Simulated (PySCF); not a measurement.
# Timings for CH3B2Br2F: PBE, B3LYP and more

CH3B2Br2F (SMILES FB(Br)CBBr) has 9 atoms, and is taken here as neutral and with spin multiplicity 1. An NMR calculation at the B3LYP/pcSseg-1 level (165 basis functions) needed 21 s in PySCF, on 1 thread of an Arm Neoverse V1. Every run below took under a minute.

Neighbour distances include: B–Br 1.90 to 1.92 Å, B–F 1.32 Å, B–C 1.56 Å, C–H 1.10 Å. NMR calculations, computed with PySCF 2.14.0 (with in-house routines). Settings: pcSseg-1 (165 functions); density fitting. Hardware for each run: 1 thread of an Arm Neoverse V1.
- LDA: 21 s; mean C shielding 126.4 ppm, mean H shielding 26.17 ppm, HOMO–LUMO gap 3.84 eV
- PBE: 24 s; mean C shielding 130.5 ppm, mean H shielding 26.69 ppm, HOMO–LUMO gap 3.96 eV
- B3LYP: 21 s; mean C shielding 133.5 ppm, mean H shielding 27.15 ppm, HOMO–LUMO gap 5.70 eV
- PBE0: 19 s; mean C shielding 138.3 ppm, mean H shielding 26.89 ppm, HOMO–LUMO gap 6.12 eV
- WP04: 19 s; mean C shielding 132.5 ppm, mean H shielding 27.63 ppm, HOMO–LUMO gap 5.31 eV

On like hardware and at like settings, PBE0 took about 0.77 times as long as PBE. A ratio under one can come from fewer iterations or a quieter host.

Times are wall-clock times, each measured once on a host shared with other jobs, which makes it rough. The results hold for the settings shown, and need not be converged.
